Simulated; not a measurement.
The cost of calculations on Ge2Sb2Te5

The system is a crystal of composition Ge2Sb2Te5. A run at the HSE06 level (9 atoms, 4×4×4 k mesh) took 2.1 min, on one NVIDIA H100 GPU and 2 threads of an AMD EPYC 7R13 (Zen 3).

Cell: 9 atoms, space group Cm, edges of 7.495, 7.495 and 9.672 Å, angles of 130.1°, 130.1° and 48.3°, 31.91 Å³ per atom. Single points with forces and stress, run with an electronic-structure code. Settings: a 4×4×4 k mesh; no spin polarisation.

Method  Basis        Gap (eV)  Pressure (GPa)  Largest force (eV/Å)  Wall time  Hardware
PBE     PAW, 420 eV  0.06      −0.1            0.132                 7.3 s      4 threads, Intel Xeon 6975P-C (Granite Rapids)
r²SCAN  PAW, 500 eV  0.03      −1.0            0.220                 66 s       2 threads, Arm Neoverse V2
HSE06   PAW, 420 eV  0.18      −1.6            0.268                 2.1 min    1 × NVIDIA H100 + 2 threads, AMD EPYC 7R13 (Zen 3)
PBE0    PAW, 420 eV  0.65      −1.6            0.317                 2.4 min    1 × NVIDIA H100 + 2 threads, AMD EPYC 7R13 (Zen 3)

No ratio to PBE is drawn for r²SCAN, HSE06 or PBE0, since the runs differ in hardware and settings. From PBE to HSE06 the gap goes from 0.06 to 0.18 eV.

The starting cell is the same as above. Relaxations of cell and atoms, computed with an electronic-structure code. Settings: a 5×5×4 k mesh; no spin polarisation. Each one ran with 4 threads of an Arm Neoverse V2.

Method  Basis        Relaxed volume (Å³/atom)  Gap (eV)  Wall time
PBE-D4  PAW, 420 eV  30.96                     0.14      4.2 min
r²SCAN  PAW, 500 eV  32.02                     0.37      12 min

No cost ratio is given, since the runs differ in settings.

The r²SCAN (relaxation) run was launched with:
    dft run input.yaml --threads 4 --pin off --max-ram 11264MiB --backend cpu --events-out ev --progress --plain --runs-dir out

Times are wall-clock times, each measured once on a shared host, where other jobs can slow it. Other jobs may have used the GPU too. The program was a development build of December 2026, and later builds may differ in speed. Gaps are read on the k mesh, which can miss the band edges. Results belong to these settings; their convergence is not shown here.
